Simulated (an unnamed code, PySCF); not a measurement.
# Timings for C4H7Al: PBE, B3LYP and more

C4H7Al (SMILES CC#[C][AlH][CH3]) has 12 atoms, and is taken here as neutral and with spin multiplicity 1. An NMR calculation at the B3LYP/pcSseg-2 level (285 basis functions) finished in 39 s in PySCF, on 1 thread of an Arm Neoverse V1.

Neighbour distances: Al–C 1.91 to 1.95 Å, C–C 1.23 to 1.45 Å, Al–H 1.59 Å, C–H 1.10 Å. NMR calculations, computed with PySCF 2.14.0 (with in-house routines). Settings: pcSseg-2 (285 functions); density fitting. Hardware for each run: 1 thread of an Arm Neoverse V1.

| Method | Mean C shielding (ppm) | Mean H shielding (ppm) | HOMO–LUMO gap (eV) | Wall time |
| --- | --- | --- | --- | --- |
| KT3 | 132.0 | 29.93 | 4.21 | 46 s |
| PBE | 125.3 | 29.71 | 4.14 | 56 s |
| B3LYP | 125.2 | 29.97 | 5.63 | 39 s |
| PBE0 | 129.5 | 29.84 | 6.07 | 46 s |
| ωB97X-D | 130.0 | 30.00 | 9.54 | 49 s |

With matching settings and hardware, PBE0 took about 0.82 times as long as PBE. A ratio under one can come from fewer iterations or a quieter host.

Another geometry was used too. Neighbour distances: Al–C 1.94 to 1.99 Å, C–C 1.22 to 1.45 Å, Al–H 1.55 Å, C–H 1.09 to 1.10 Å. Single point, run with the unnamed code. Settings: def2-SVP (109 functions); no search from other starts. r²SCAN-D4 result: energy −398.69750 hartree.

The r²SCAN-D4/def2-SVP run was launched with `dft run input.yaml --threads 2 --pin off --max-ram 4350MiB --events-out events.jsonl --progress --plain --runs-dir runs`.

Times are wall-clock times, each measured once on a shared host, where other jobs can slow it. The unnamed code was a development build of December 2026. The results hold for the settings shown, and need not be converged.
